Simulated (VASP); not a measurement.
# What PBE and HSE06 cost for HfAs2S2

The system is an interface cell of composition HfAs2S2. A run at the HSE06 level (5 atoms, 6×6×1 k mesh) finished in 35 min in VASP, with 1 MPI rank on an Intel Xeon Platinum 8488C (Sapphire Rapids).

Cell: 5 atoms, edges of 3.595, 3.595 and 22.480 Å, angles of 90°, 90° and 120°. Single points with forces and stress, computed with VASP 6.6.1. Settings: plane waves to 400 eV with PAW (As, Hf_pv, S); no spin polarisation. Each one ran with 1 MPI rank on an Intel Xeon Platinum 8488C (Sapphire Rapids).
- PBE-D4 (12×12×1 mesh): 82 s; gap 0.29 eV, largest force 0.081 eV/Å
- HSE06 (6×6×1 mesh): 35 min; gap 0.80 eV, largest force 0.563 eV/Å

No ratio is drawn from the two times, since the runs differ in settings. The time of HSE06 includes a first step with PBE, which took 23 s.

Each step of the HSE06 run was launched with `mpirun -np 1 vasp_std > vasp.out`.

Each time is the wall time of a single run on a host shared with other jobs, which makes it rough. Gaps lie between the cell's highest filled and lowest empty level on the k mesh. Results belong to these settings; their convergence is not shown here.
